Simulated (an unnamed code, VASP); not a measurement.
# What PBE and HSE06 cost for B4As3N

The system is a crystal of composition B4As3N. A run at the HSE06 level (8 atoms, 4×4×4 k mesh) took 46 s in the unnamed code, on 4 threads of an Arm Neoverse V1.

Cell: 8 atoms, space group P-43m, edges of 4.515 Å, angles of 90°, 11.51 Å³ per atom. Single points with forces, stress and bands on a path, computed with the unnamed code. Settings: no spin polarisation. Each run used 4 threads of an Arm Neoverse V1.

| Method | Basis | k mesh | Gap (eV) | Pressure (GPa) | Largest force (eV/Å) | Wall time | Notes |
| --- | --- | --- | --- | --- | --- | --- | --- |
| PBE | PAW, 420 eV | 6×6×6 | 0.24 | 2.2 | 0.206 | 4.9 s | also fields on a grid |
| r²SCAN | PAW, 500 eV | 6×6×6 | 0.30 | 0.0 | 0.002 | 5.5 s |  |
| HSE06 | PAW, 420 eV | 4×4×4 | 0.96 | −1.7 | 0.188 | 46 s |  |
| PBE0 | PAW, 420 eV | 4×4×4 | 1.65 | −1.8 | 0.178 | 46 s |  |

No ratio to PBE is drawn for r²SCAN, HSE06 or PBE0, since the runs differ in settings.

Starting cell: 8 atoms, space group P-43m, edges of 4.533 Å, angles of 90°, 11.65 Å³ per atom. Relaxation of cell and atoms, run with VASP 6.6.1. Settings: plane waves to 600 eV with PAW (As, B, N); a 6×6×6 k mesh; no spin polarisation; r²SCAN. Result: relaxed volume 11.54 Å³/atom, gap 0.30 eV.

The HSE06 run was launched with `dft run input.yaml --threads 4 --pin off --max-ram 6451MiB --backend cpu --events-out ev --progress --plain --runs-dir out`.

Times are wall-clock times, each measured once on a host shared with other jobs, which makes it rough. The unnamed code was a development build of December 2026, and later builds may differ in speed. Gaps are read on the k mesh, which can miss the band edges. The results hold for the settings shown, and need not be converged.
